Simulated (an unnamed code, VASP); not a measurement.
# What PBE and HSE06 cost for Ga3BSb4

The system is a crystal of composition Ga3BSb4. A run at the HSE06 level (8 atoms, 4×4×2 k mesh) took 2.2 min in the unnamed code, on 4 threads of an Intel Xeon Platinum 8488C (Sapphire Rapids).

Cell: 8 atoms, space group P-4m2, edges of 4.165, 4.165 and 11.954 Å, angles of 90°, 25.92 Å³ per atom. Single points with forces, stress and bands on a path, computed with the unnamed code. Settings: no spin polarisation. Each one ran with 4 threads of an Intel Xeon Platinum 8488C (Sapphire Rapids).

| Method | Basis | k mesh | Gap (eV) | Pressure (GPa) | Largest force (eV/Å) | Wall time |
| --- | --- | --- | --- | --- | --- | --- |
| PBE | PAW, 420 eV | 6×6×2 | none | 1.9 | 0.218 | 16 s |
| r²SCAN | PAW, 500 eV | 6×6×2 | 0.11 | 0.0 | 0.002 | 13 s |
| HSE06 | PAW, 420 eV | 4×4×2 | 0.51 | 0.0 | 0.129 | 2.2 min |

No ratio to PBE is drawn for r²SCAN or HSE06, since the runs differ in settings.

Starting cell: 8 atoms, space group P-4m2, edges of 4.208, 4.208 and 12.097 Å, angles of 90°, 26.78 Å³ per atom. Relaxation of cell and atoms, computed with VASP 6.6.1. Settings: plane waves to 550 eV with PAW (B, Ga_d, Sb); a 6×6×2 k mesh; no spin polarisation. r²SCAN result: relaxed volume 25.99 Å³/atom, gap 0.10 eV.

The HSE06 run was launched with `dft run input.yaml --threads 4 --pin off --max-ram 6451MiB --backend cpu --events-out ev --progress --plain --runs-dir out`.

Each time is the wall time of a single run on a host shared with other jobs, which makes it rough. The times of the unnamed code are those of a development build of December 2026. Gaps are read on the k mesh, which can miss the band edges. Results belong to these settings; their convergence is not shown here.
